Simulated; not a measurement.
# How long does CCSD(T) take for CH2BClSi?

CH2BClSi has 6 atoms, and is taken here as neutral and with spin multiplicity 1. A run at the CCSD(T)/def2-TZVPP level (174 basis functions) finished in 36 s, on 2 threads of an Intel Xeon Platinum 8175M (Skylake). Every run below took under a minute.

Neighbour distances include: C–Cl 1.69 Å, Si–C 1.76 Å, B–Si 2.15 Å, B–C 1.45 Å. Single points, run with an electronic-structure code. Settings: def2-TZVPP (174 functions). Each run used 2 threads of an Intel Xeon Platinum 8175M (Skylake).
- PBE-D4: 3.1 s; energy −813.41299 hartree
- r²SCAN-D4: 6.0 s; energy −813.73308 hartree
- B3LYP-D4: 4.4 s; energy −813.87963 hartree
- PBE0-D4: 3.9 s; energy −813.48033 hartree, HOMO–LUMO gap 5.18 eV
- ωB97M-V: 11 s; energy −813.76499 hartree
- CCSD(T) (12 frozen orbitals): 36 s; energy −812.73563 hartree, correlation energy −0.61919 hartree

On like hardware and at like settings, r²SCAN-D4 took about 1.9 times as long as PBE-D4, ωB97M-V about 3.5 times and CCSD(T) about 12 times.

The CCSD(T) run was launched with `dft run in.yaml --threads 2 --pin off --events-out ev --progress --plain --max-ram 4352MiB`.

Each time is the wall time of a single run on a host shared with other jobs, which makes it rough. The times of the program are those of a development build of December 2026. Unless noted, its times include a search for a lower state from other starts. Results belong to these settings; their convergence is not shown here.
